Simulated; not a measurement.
# What r²SCAN and CCSD(T) cost for SnSiPH7F

SnSiPH7F (SMILES F[SiH2][PH2+][SnH3]) has 11 atoms, and is taken here with a charge of +1 and with spin multiplicity 1. A run at the CCSD(T)/def2-SVP level (111 basis functions) took 8.7 s, on 2 threads of an Intel Xeon Platinum 8375C (Ice Lake).

Neighbour distances include: Sn–P 2.64 Å, Si–P 2.32 Å, Si–F 1.62 Å, Sn–H 1.70 Å. Single points, run with an electronic-structure code. Settings: core potential. Each one ran with 2 threads of an Intel Xeon Platinum 8375C (Ice Lake).

| Method | Basis | Energy (hartree) | Correlation energy (hartree) | HOMO–LUMO gap (eV) | Wall time | Notes |
| --- | --- | --- | --- | --- | --- | --- |
| PBE0 | def2-TZVPD (245 functions) | −948.70677 | – | 7.68 | 8.4 s | also forces |
| MP2 | def2-TZVPP (263 functions) | −947.27882 | −0.85159 | – | 6.6 s | 15 frozen orbitals |
| CCSD(T) | def2-SVP (111 functions) | −946.65027 | −0.59071 | – | 8.7 s | 15 frozen orbitals |

No ratio to PBE0/def2-TZVPD is drawn for MP2/def2-TZVPP or CCSD(T)/def2-SVP, since the runs differ in settings.

Another geometry was used too. Neighbour distances include: Sn–P 2.55 Å, Si–P 2.31 Å, Si–F 1.59 Å, Sn–H 1.66 Å. Single point, run with an electronic-structure code. Settings: def2-SVP (111 functions); no search from other starts; core potential. r²SCAN-D4 took 2.4 s on 2 threads of an Intel Xeon Platinum 8375C (Ice Lake). Result: energy −948.66856 hartree, HOMO–LUMO gap 6.46 eV.

The CCSD(T)/def2-SVP run was launched with `dft run input.yaml --threads 2 --pin off --max-ram 4350MiB --events-out events.jsonl --progress --plain --runs-dir runs`.

Each time is the wall time of a single run on a shared host, where other jobs can slow it. The program was a development build of December 2026, and later builds may differ in speed. Unless noted, its times include a search for a lower state from other starts. Results belong to these settings; their convergence is not shown here.
